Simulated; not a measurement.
# What HF and r²SCAN cost for C6H6O3

C6H6O3 (SMILES O=COC1C=COC=C1) has 15 atoms, and is taken here as neutral and with spin multiplicity 1. A run at the r²SCAN-D4/def2-SVP level (156 basis functions) needed 2.1 s, on 4 threads of an Arm Neoverse V1. Every run below took under ten seconds.

Neighbour distances: C–O 1.20 to 1.47 Å, C–C 1.33 to 1.50 Å, C–H 1.08 to 1.11 Å. Single points, run with an electronic-structure code. Hardware for each run: 4 threads of an Arm Neoverse V1.

| Method | Basis | Energy (hartree) | Wall time | Notes |
| --- | --- | --- | --- | --- |
| r²SCAN-D4 | def2-SVP (156 functions) | −457.29470 | 2.1 s | no search from other starts |
| HF | STO-3G (51 functions) | −449.37841 | 0.22 s |  |

No cost ratio is given, since the runs differ in settings.

The r²SCAN-D4/def2-SVP run was launched with `dft run input.yaml --threads 4 --pin off --max-ram 7830MiB --events-out events.jsonl --progress --plain --runs-dir runs`.

Times are wall-clock times, each measured once on a shared host, where other jobs can slow it. The program was a development build of December 2026, and later builds may differ in speed. Unless noted, its times include a search for a lower state from other starts. The results hold for the settings shown, and need not be converged.
